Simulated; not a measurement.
# Timings for C4H12FN2Y: LDA, CCSD(T) and more

C4H12FN2Y has 20 atoms, and is taken here as neutral and with spin multiplicity 1. A run at the CCSD(T)/def2-TZVPP level (441 basis functions) finished in 26 s, on one NVIDIA H100 GPU and 4 threads of an AMD EPYC 7R13 (Zen 3).

Neighbour distances include: Y–F 2.02 Å, Y–N 2.15 Å, Y–C 3.13 to 3.25 Å, C–N 1.44 Å. Single points, run with an electronic-structure code. Settings: core potential. Each run used one NVIDIA H100 GPU and 4 threads of an AMD EPYC 7R13 (Zen 3).

| Method | Basis | Energy (hartree) | Correlation energy (hartree) | HOMO–LUMO gap (eV) | Dipole (D) | Wall time | Notes |
| --- | --- | --- | --- | --- | --- | --- | --- |
| LDA | def2-TZVPP (441 functions) | −404.44546 | – | 2.32 | – | 2.1 s |  |
| revPBE-D4 | def2-TZVPP (441 functions) | −407.55518 | – | 2.43 | – | 2.1 s |  |
| B97M-V | def2-TZVPP (441 functions) | −407.55762 | – | 2.75 | – | 3.2 s |  |
| r²SCAN-D4 | def2-TZVPP (441 functions) | −407.41402 | – | 2.97 | 1.88 | 2.9 s | also forces |
| HSE06-D4 | def2-TZVPP (441 functions) | −407.15530 | – | 3.55 | – | 3.8 s |  |
| PBE0-D4 | def2-TZVPP (441 functions) | −407.17725 | – | 4.31 | – | 1.9 s |  |
| ωB97X-V | def2-TZVPP (441 functions) | −407.46201 | – | 8.30 | – | 6.0 s |  |
| B2PLYP | def2-TZVPP (441 functions) | −407.22602 | – | – | – | 3.1 s | 7 frozen orbitals |
| MP2 | def2-QZVPP (840 functions) | −406.77308 | −1.79971 | – | – | 4.4 s | 7 frozen orbitals |
| RPA@PBE | def2-TZVPP (441 functions) | −407.49414 | −2.64155 | – | – | 4.4 s | 7 frozen orbitals |
| CCSD(T) | def2-TZVPP (441 functions) | −406.72470 | −1.77309 | – | – | 26 s | 7 frozen orbitals |

No ratio to LDA/def2-TZVPP is drawn for the higher levels, because of different settings or a GPU on a shared host.

The CCSD(T)/def2-TZVPP run was launched with `dft run in.yaml --threads 4 --pin off --events-out ev --progress --plain --max-ram 63488MiB --backend cuda --devices 0, --max-vram 37GiB`.

Each time is the wall time of a single run on a shared host, where other jobs can slow it. Other jobs may have used the GPU too. The program was a development build of December 2026, and later builds may differ in speed. Unless noted, its times include a search for a lower state from other starts. The results hold for the settings shown, and need not be converged.
